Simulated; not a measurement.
# The cost of calculations on PbGe2P4

The system is a crystal of composition PbGe2P4. A relaxation of cell and atoms at the r²SCAN+rVV10 level (7 atoms, 8×8×8 k mesh) needed 4.3 min, on 4 threads of an Arm Neoverse N1.

Starting cell: 7 atoms, space group R-3m, edges of 11.758 Å, angles of 17.7°, 18.69 Å³ per atom. Relaxation of cell and atoms, computed with an electronic-structure code. Further output: fields on a grid. Settings: plane waves to 500 eV with PAW; an 8×8×8 k mesh; no spin polarisation. r²SCAN+rVV10 took 4.3 min on 4 threads of an Arm Neoverse N1. Result: relaxed volume 19.07 Å³/atom, no gap.

Starting cell: 7 atoms, space group P1, edges of 11.821, 11.881 and 11.840 Å, angles of 17.5°, 17.8° and 17.7°, 19.08 Å³ per atom. Relaxation of cell and atoms, run with an electronic-structure code. Further output: fields on a grid. Settings: plane waves to 420 eV with PAW; a 6×6×6 k mesh; no spin polarisation. PBEsol took 4.2 min on 4 threads of an Arm Neoverse N1. Result: relaxed volume 18.69 Å³/atom, no gap.

The r²SCAN+rVV10 run was launched with `dft run input.yaml --threads 4 --pin off --max-ram 4608MiB --backend cpu --events-out ev --progress --plain --runs-dir out`.

Each time is the wall time of a single run on a host shared with other jobs, which makes it rough. The times of the program are those of a development build of December 2026. The results hold for the settings shown, and need not be converged.
